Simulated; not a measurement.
# How long does HSE06 take for Ge19Si5O48?

The system is a periodic cell of composition Ge19Si5O48. A run at the HSE06 level (72 atoms, 1×1×1 shifted k mesh) needed 24 s, on one NVIDIA GB300 GPU and 8 threads of an Arm Neoverse V2. Every run below took under a minute.

Cell: 72 atoms, space group Cm, edges of 8.759, 8.759 and 8.527 Å, angles of 90°, 9.09 Å³ per atom. Single point with forces, populations and analysis of states, run with an electronic-structure code. Settings: plane waves to 420 eV with PAW; a 1×1×1 shifted k mesh; no spin polarisation; symmetry off. HSE06 took 24 s on one NVIDIA GB300 GPU and 8 threads of an Arm Neoverse V2. Result: gap 5.31 eV, largest force 0.193 eV/Å.

Starting cell: 72 atoms, space group P1, edges of 8.767, 8.767 and 8.536 Å, angles of 90°, 9.11 Å³ per atom. Relaxation of the atoms and part of the cell, computed with an electronic-structure code. Further output: populations. Settings: plane waves to 420 eV with PAW; a 1×1×1 shifted k mesh; no spin polarisation; symmetry off. PBEsol took 10 s on one NVIDIA GB300 GPU and 8 threads of an Arm Neoverse V2. Result: relaxed volume 9.09 Å³/atom, gap 3.29 eV.

The HSE06 run was launched with `dft run in.yaml --threads 8 --pin off --max-ram 118750MiB --runs-dir r --events-out ev --progress --plain --backend cuda --devices 0,`.

Each time is the wall time of a single run on a host shared with other jobs, which makes it rough. Other jobs may have used the GPU too. The times of the program are those of a development build of December 2026. Gaps are read on the k mesh, which can miss the band edges. The 1×1×1 mesh is coarse, and a denser one would cost more. Results belong to these settings; their convergence is not shown here.
